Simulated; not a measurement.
# What PBE and PBE-QIDH cost for C18H19NOS

C18H19NOS has 40 atoms, and is taken here with a charge of +1 and with spin multiplicity 2. A run at the PBE-QIDH/def2-TZVP level (771 basis functions) took 12 s, on one NVIDIA H100 GPU and 2 threads of an AMD EPYC 7R13 (Zen 3), building on an earlier run. Every run below took under a minute.

Neighbour distances include: C–S 1.81 to 1.83 Å, C–O 1.22 Å, C–N 1.39 to 1.45 Å, C–C 1.40 to 1.53 Å. Single points, run with an electronic-structure code. Settings: def2-TZVP (771 functions); unrestricted; no search from other starts; density fitting. Each run used one NVIDIA H100 GPU and 2 threads of an AMD EPYC 7R13 (Zen 3).

| Method | Energy (hartree) | Wall time | Notes |
| --- | --- | --- | --- |
| PBE-D4 | −1224.45200 | 10 s | started from an earlier run |
| PBE0-D4 | −1224.53676 | 12 s |  |
| PBE-QIDH | −1224.24148 | 12 s | 25 frozen orbitals; started from an earlier run |

No ratio to PBE-D4 is drawn for PBE0-D4 or PBE-QIDH, because of different settings or a start from an earlier run. ⟨S²⟩ of the unrestricted determinant reaches 1.00, against 0.75 for a pure spin state.

The PBE-QIDH run was launched with `dft run in.yaml --threads 2 --pin off --events-out ev --progress --plain --max-ram 20480MiB --backend cuda --devices 0, --max-vram 18GiB`.

Each time is the wall time of a single run on a host shared with other jobs, which makes it rough. Other jobs may have used the GPU too. The program was a development build of December 2026, and later builds may differ in speed. Results belong to these settings; their convergence is not shown here.
